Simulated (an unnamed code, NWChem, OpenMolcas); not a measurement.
Si2H5O: results and run times by method

Si2H5O (SMILES O[SiH][SiH3]) has 8 atoms, and is taken here as neutral and with spin multiplicity 4, which need not be its ground state. A run at the CCSD(T)/def2-SVPD level (111 basis functions) finished in 1.9 min in the unnamed code, on 1 thread of an Arm Neoverse V2.

Neighbour distances: Si–Si 2.34 Å, Si–O 1.66 Å, Si–H 1.49 Å, O–H 0.96 Å. Single points, run with the unnamed code. Settings: def2-SVPD (111 functions); unrestricted. Hardware for each run: 1 thread of an Arm Neoverse V2.

Method   Energy (hartree)  Correlation energy (hartree)  Wall time  Notes
PBE      −656.37992        –                             15 s
revPBE   −656.62332        –                             17 s
r²SCAN   −656.67175        –                             32 s
HF       −655.18154        –                             12 s
B3LYP    −656.79671        –                             20 s
PBE0     −656.42928        –                             24 s
ωB97X    −656.70949        –                             1.7 min
MP2      −655.56954        −0.38800                      9.9 s      11 frozen orbitals
CCSD(T)  −655.63081        −0.44927                      1.9 min    11 frozen orbitals

No ratio to PBE is drawn for the higher levels, because of different settings or searches for a lower state. MP2 gives 86 % of the correlation energy of CCSD(T).

The geometry is the same as above. Single points, computed with OpenMolcas 26.06. Settings: def2-SVPD (111 functions); unrestricted. Each one ran with 1 thread of an Arm Neoverse V1.

Method  Energy (hartree)  Dipole (D)
PBE     −656.37992        1.04
r²SCAN  −656.67177        0.95
HF      −655.18154        1.58
B3LYP   −656.79671        1.18

The geometry is the same as above. Single points, run with NWChem 7.3.0. Settings: def2-SVPD (111 functions); unrestricted. Each run used 1 thread of an Intel Xeon 6975P-C (Granite Rapids).

Method  Energy (hartree)  Correlation energy (hartree)  Dipole (D)  Notes
PBE     −656.37992        –                             1.04
HF      −655.18154        –                             1.58
PBE0    −656.42928        –                             1.12
MP2     −655.56954        −0.38800                      –           11 frozen orbitals

With matching settings and hardware, PBE0 took about as long as PBE. No ratio to PBE is drawn for MP2, since the runs differ in settings.

The CCSD(T) run was launched with:
    dft run job.yaml --threads 1 --pin off --max-ram 3480MiB --events-out events.jsonl --progress --plain --runs-dir runs

Each time is the wall time of a single run on a shared host, where other jobs can slow it. The unnamed code was a development build of December 2026, and later builds may differ in speed. Unless noted, its times include a search for a lower state from other starts. The results hold for the settings shown, and need not be converged.
